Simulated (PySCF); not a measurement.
# How long does MP2 take for CH8AsNSi?

CH8AsNSi (SMILES C[SiH](N)[AsH2]) has 12 atoms, and is taken here as neutral and with spin multiplicity 1. A run at the MP2/def2-TZVP level (195 basis functions) finished in 4.0 min in PySCF, on 1 thread of an Intel Xeon Platinum 8488C (Sapphire Rapids). Every run below took under five minutes.

Neighbour distances include: Si–As 2.34 Å, Si–N 1.73 Å, Si–C 1.90 Å, As–H 1.50 Å. Single points with forces, computed with PySCF 2.14.0. Each run used 1 thread of an Intel Xeon Platinum 8488C (Sapphire Rapids).

| Method | Basis | Energy (hartree) | Correlation energy (hartree) | HOMO–LUMO gap (eV) | Dipole (D) | Wall time | Notes |
| --- | --- | --- | --- | --- | --- | --- | --- |
| PBE | def2-SVP (118 functions) | −2622.01171 | – | 5.35 | 1.68 | 50 s |  |
| HF | def2-SVP (118 functions) | −2619.70440 | – | 13.49 | 1.74 | 15 s |  |
| B3LYP | 6-31G* (100 functions) | −2622.83195 | – | 7.19 | 1.79 | 47 s | Cartesian functions |
| PBE0 | def2-SVP (118 functions) | −2622.12793 | – | 7.59 | 1.72 | 47 s |  |
| MP2 | pcseg-1 (113 functions) | −2620.34254 | −0.53592 | – | – | 38 s | 16 frozen orbitals |
| MP2 | def2-TZVP (195 functions) | −2620.97134 | −0.77158 | – | – | 4.0 min | 16 frozen orbitals |

With matching settings and hardware, PBE0/def2-SVP took about as long as PBE/def2-SVP. No ratio to PBE/def2-SVP is drawn for B3LYP/6-31G*, MP2/pcseg-1 or MP2/def2-TZVP, since the runs differ in settings.

The MP2/def2-TZVP run was launched with `OMP_NUM_THREADS=1 python input.py`.

Each time is the wall time of a single run on a host shared with other jobs, which makes it rough. The results hold for the settings shown, and need not be converged.
